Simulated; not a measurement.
# The cost of calculations on In2H4Br2

In2H4Br2 (SMILES [Br+]1[InH2-][Br+][InH2-]1) has 8 atoms, and is taken here as neutral and with spin multiplicity 1. A run at the CCSD(T)/def2-TZVPP level (252 basis functions) finished in 14 s, on one NVIDIA H100 GPU and 2 threads of an AMD EPYC 7R13 (Zen 3). Every run below took under a minute.

Neighbour distances: In–Br 2.70 Å, In–H 1.70 Å. Single points, computed with an electronic-structure code. Settings: core potential.

| Method | Basis | Energy (hartree) | Correlation energy (hartree) | HOMO–LUMO gap (eV) | Dipole (D) | Wall time | Hardware | Notes |
| --- | --- | --- | --- | --- | --- | --- | --- | --- |
| LDA | def2-TZVPP (252 functions) | −5523.30523 | – | 4.64 | – | 5.5 s | 2 threads, AMD EPYC 7R13 (Zen 3) |  |
| revPBE-D4 | def2-TZVPP (252 functions) | −5530.76015 | – | 4.94 | – | 7.0 s | 2 threads, AMD EPYC 7R13 (Zen 3) |  |
| B97M-V | def2-TZVPP (252 functions) | −5530.18413 | – | 5.42 | – | 23 s | 2 threads, AMD EPYC 7R13 (Zen 3) |  |
| r²SCAN-D4 | def2-TZVPP (252 functions) | −5531.21047 | – | 5.51 | 0.14 | 15 s | 2 threads, AMD EPYC 7R13 (Zen 3) | also forces |
| BHLYP-D4 | def2-TZVPP (252 functions) | −5530.93208 | – | 8.53 | – | 16 s | 2 threads, AMD EPYC 7R13 (Zen 3) |  |
| HSE06-D4 | def2-TZVPP (252 functions) | −5530.50696 | – | 6.02 | – | 16 s | 2 threads, AMD EPYC 7R13 (Zen 3) |  |
| PBE0-D4 | def2-TZVPP (252 functions) | −5530.50175 | – | 6.76 | – | 14 s | 2 threads, AMD EPYC 7R13 (Zen 3) |  |
| B2PLYP | def2-TZVPP (252 functions) | −5529.88961 | – | – | – | 30 s | 2 threads, AMD EPYC 7R13 (Zen 3) | 26 frozen orbitals |
| MP2 | def2-QZVPP (462 functions) | −5527.96258 | −2.16381 | – | – | 12 s | 1 × NVIDIA H100 + 2 threads, AMD EPYC 7R13 (Zen 3) | 26 frozen orbitals |
| RPA@PBE | def2-TZVPP (252 functions) | −5527.31780 | −1.70222 | – | – | 25 s | 2 threads, AMD EPYC 7R13 (Zen 3) | 26 frozen orbitals |
| CCSD(T) | def2-TZVPP (252 functions) | −5526.89544 | −1.19838 | – | – | 14 s | 1 × NVIDIA H100 + 2 threads, AMD EPYC 7R13 (Zen 3) | 26 frozen orbitals |

No ratio to LDA/def2-TZVPP is drawn for the higher levels, because of different hardware or settings or possibly different loads on the hosts. A busy host probably lengthened the runs of MP2/def2-QZVPP and CCSD(T)/def2-TZVPP.

The CCSD(T)/def2-TZVPP run was launched with `dft run in.yaml --threads 2 --pin off --events-out ev --progress --plain --max-ram 32768MiB --backend cuda --devices 0, --max-vram 18GiB`.

Times are wall-clock times, each measured once on a host shared with other jobs, which makes it rough. Other jobs may have used the GPU too. The program was a development build of December 2026, and later builds may differ in speed. Unless noted, its times include a search for a lower state from other starts. Results belong to these settings; their convergence is not shown here.
